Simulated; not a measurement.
# Timings for C5H8Si: r²SCAN, CCSD(T) and more

C5H8Si (SMILES C#CC1CC1[SiH3]) has 14 atoms, and is taken here as neutral and with spin multiplicity 1. A run at the CCSD(T)/def2-SVP level (128 basis functions) took 49 s, on 2 threads of an Intel Xeon at 2.5 GHz (Skylake/Cascade Lake). Every run below took under a minute.

Neighbour distances: Si–C 1.87 Å, C–C 1.21 to 1.53 Å, Si–H 1.49 Å, C–H 1.07 to 1.10 Å. Single points, computed with an electronic-structure code. Hardware for each run: 2 threads of an Intel Xeon at 2.5 GHz (Skylake/Cascade Lake).

| Method | Basis | Energy (hartree) | Correlation energy (hartree) | Wall time | Notes |
| --- | --- | --- | --- | --- | --- |
| MP2 | def2-TZVPP (309 functions) | −483.83832 | −0.92870 | 35 s | 10 frozen orbitals |
| CCSD(T) | def2-SVP (128 functions) | −483.45132 | −0.85494 | 49 s | 10 frozen orbitals |

No ratio is drawn from the two times, since the runs differ in settings.

Another geometry was used too. Neighbour distances: Si–C 1.88 Å, C–C 1.20 to 1.51 Å, Si–H 1.46 to 1.47 Å, C–H 1.05 to 1.09 Å. Single point, computed with an electronic-structure code. Settings: def2-SVP (128 functions); no search from other starts. r²SCAN-D4 took 6.3 s on 2 threads of an Intel Xeon at 2.5 GHz (Skylake/Cascade Lake). Result: energy −484.34551 hartree, HOMO–LUMO gap 6.43 eV.

The CCSD(T)/def2-SVP run was launched with `dft run input.yaml --threads 2 --pin off --max-ram 5220MiB --events-out events.jsonl --progress --plain --runs-dir runs`.

Times are wall-clock times, each measured once on a host shared with other jobs, which makes it rough. The times of the program are those of a development build of December 2026. Unless noted, its times include a search for a lower state from other starts. Results belong to these settings; their convergence is not shown here.
